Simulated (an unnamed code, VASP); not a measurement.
# What r²SCAN cost for CH22O11

The system is a disordered cell of composition CH22O11. A relaxation of the atoms at the r²SCAN-D3(BJ) level (34 atoms, 1×1×1 k mesh) took 6.3 min in the unnamed code, on 1 thread of an AMD EPYC 7R13 (Zen 3).

Starting cell: 34 atoms, edges of 6.875 Å, angles of 90°, 9.56 Å³ per atom. Relaxation of the atoms, computed with the unnamed code. Settings: plane waves to 500 eV with PAW; a 1×1×1 k mesh; no spin polarisation. r²SCAN-D3(BJ) took 6.3 min on 1 thread of an AMD EPYC 7R13 (Zen 3). Result: gap 4.15 eV.

Another structure of this composition: 34 atoms, edges of 7.120 Å, angles of 90°, 10.62 Å³ per atom. Single point with forces and stress, run with VASP 6.6.1. Settings: plane waves to 520 eV with PAW (C, H, O); a 1×1×1 k mesh; no spin polarisation; PBE-D3(BJ). Result: gap 3.73 eV, pressure −0.8 GPa, largest force 0.474 eV/Å.

The r²SCAN-D3(BJ) run was launched with `dft run input.yaml --threads 1 --pin off --max-ram 3072MiB --backend cpu --events-out ev --progress --plain --runs-dir out`.

Times are wall-clock times, each measured once on a host shared with other jobs, which makes it rough. The unnamed code was a development build of December 2026, and later builds may differ in speed. Gaps lie between the cell's highest filled and lowest empty level on the k mesh. The 1×1×1 mesh is coarse, and a denser one would cost more. Results belong to these settings; their convergence is not shown here.
